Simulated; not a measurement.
# Si2H5S at 3 levels of theory: results, times and hardware

Si2H5S (SMILES [SiH+]=[SH][SiH3]) has 8 atoms, and is taken here with a charge of +1 and with spin multiplicity 1. A geometry optimisation at the PBE0-D4/def2-SVPD level (115 basis functions) took 64 s, on 2 threads of an Arm Neoverse V2. Every run below took under five minutes.

Neighbour distances: Si–S 2.30 to 2.34 Å, S–H 1.33 Å, Si–H 1.45 to 1.48 Å. Single points, run with an electronic-structure code. Each run used 1 thread of an AMD EPYC (Zen 3).
- r²SCAN-D4 (def2-SVP, 79 functions; no search from other starts): 4.5 s; energy −979.47582 hartree
- HF (STO-3G, 32 functions): 0.50 s; energy −967.11581 hartree

No ratio is drawn from the two times, since the runs differ in settings.

Neighbour distances at the start: Si–S 2.04 to 2.33 Å, S–H 1.38 Å, Si–H 1.45 to 1.46 Å. Geometry optimisation, computed with an electronic-structure code. Settings: def2-SVPD (115 functions). PBE0-D4 took 64 s on 2 threads of an Arm Neoverse V2. Result: energy −979.20490 hartree.

The PBE0-D4/def2-SVPD run was launched with `dft run input.yaml --threads 2 --pin off --max-ram 3072MiB --backend cpu --events-out ev --progress --plain --runs-dir out`.

Each time is the wall time of a single run on a shared host, where other jobs can slow it. The times of the program are those of a development build of December 2026. Unless noted, its times include a search for a lower state from other starts. The results hold for the settings shown, and need not be converged.
